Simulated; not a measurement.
# C3H3Li at 2 levels of theory: results, times and hardware

C3H3Li (SMILES [Li][C]1=CC1) has 7 atoms, and is taken here as neutral and with spin multiplicity 1. A run at the r²SCAN-D4/def2-SVP level (66 basis functions) finished in 0.99 s, on 2 threads of an Arm Neoverse V1.

Neighbour distances: C–C 1.31 to 1.55 Å, Li–C 1.86 Å, C–H 1.07 to 1.09 Å. Single points, computed with an electronic-structure code. Each one ran with 2 threads of an Arm Neoverse V1.
- r²SCAN-D4 (def2-SVP, 66 functions; no search from other starts): 0.99 s; energy −123.36220 hartree
- HF (STO-3G, 23 functions): 0.08 s; energy −121.14031 hartree

No ratio is drawn from the two times, since the runs differ in settings.

The r²SCAN-D4/def2-SVP run was launched with `dft run input.yaml --threads 2 --pin off --max-ram 4350MiB --events-out events.jsonl --progress --plain --runs-dir runs`.

Each time is the wall time of a single run on a host shared with other jobs, which makes it rough. The times of the program are those of a development build of December 2026. Unless noted, its times include a search for a lower state from other starts. The results hold for the settings shown, and need not be converged.
